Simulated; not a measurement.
# The cost of calculations on YSi6

YSi6 has 7 atoms, and is taken here with a charge of +1 and with spin multiplicity 3, which need not be its ground state. A run at the PBE0-D4/def2-TZVP level (262 basis functions) needed 28 s, on 4 threads of an Intel Xeon Platinum 8259CL (Cascade Lake). Every run below took under a minute.

Neighbour distances: Y–Si 2.74 to 3.54 Å, Si–Si 2.37 to 2.64 Å. Single points, computed with an electronic-structure code. Settings: def2-TZVP (262 functions); unrestricted; no search from other starts; core potential. Hardware for each run: 4 threads of an Intel Xeon Platinum 8259CL (Cascade Lake).
- PBE-D4 (started from an earlier run): 11 s; energy −1774.25684 hartree
- r²SCAN-D4 (started from an earlier run): 24 s; energy −1774.94707 hartree
- PBE0-D4: 28 s; energy −1774.36986 hartree

No ratio to PBE-D4 is drawn for r²SCAN-D4 or PBE0-D4, because of different settings or a start from an earlier run.

The PBE0-D4 run was launched with `dft run in.yaml --threads 4 --pin off --events-out ev --progress --plain --max-ram 8704MiB`.

Times are wall-clock times, each measured once on a host shared with other jobs, which makes it rough. The times of the program are those of a development build of December 2026. The results hold for the settings shown, and need not be converged.
